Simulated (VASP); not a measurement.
# Timings for NaYZnS3O12: PBE and r²SCAN

The system is a periodic cell of composition NaYZnS3O12. A run at the r²SCAN level (36 atoms, 3×3×3 k mesh) finished in 5.7 min in VASP, on one NVIDIA H100 GPU and 4 MPI ranks on an AMD EPYC 7R13 (Zen 3).

Cell: 36 atoms, space group R3c, edges of 9.426 Å, angles of 56.7°, 15.20 Å³ per atom. Single points with forces, stress and field gradients, run with VASP 6.6.1. Settings: plane waves to 520 eV with PAW (Na_pv, O, S, Y_sv, Zn); a 3×3×3 k mesh; no spin polarisation.

| Method | Gap (eV) | Pressure (GPa) | Largest force (eV/Å) | Wall time | Hardware |
| --- | --- | --- | --- | --- | --- |
| PBE | 4.13 | −0.7 | 0.357 | 27 min | 1 MPI rank, Intel Xeon Platinum 8259CL (Cascade Lake) |
| r²SCAN | 4.87 | −4.8 | 0.699 | 5.7 min | 1 × NVIDIA H100 + 4 MPI ranks, AMD EPYC 7R13 (Zen 3) |

No ratio is drawn from the two times, since the runs differ in hardware and settings. From PBE to r²SCAN the gap goes from 4.13 to 4.87 eV. The time of r²SCAN includes a first step with PBE, which took 2.0 min. A busy host probably lengthened the run of r²SCAN.

Each step of the r²SCAN run was launched with `mpirun -np 4 vasp_std > vasp.out`.

Each time is the wall time of a single run on a host shared with other jobs, which makes it rough. Other jobs may have used the GPU too. Gaps are read on the k mesh, which can miss the band edges. The results hold for the settings shown, and need not be converged.
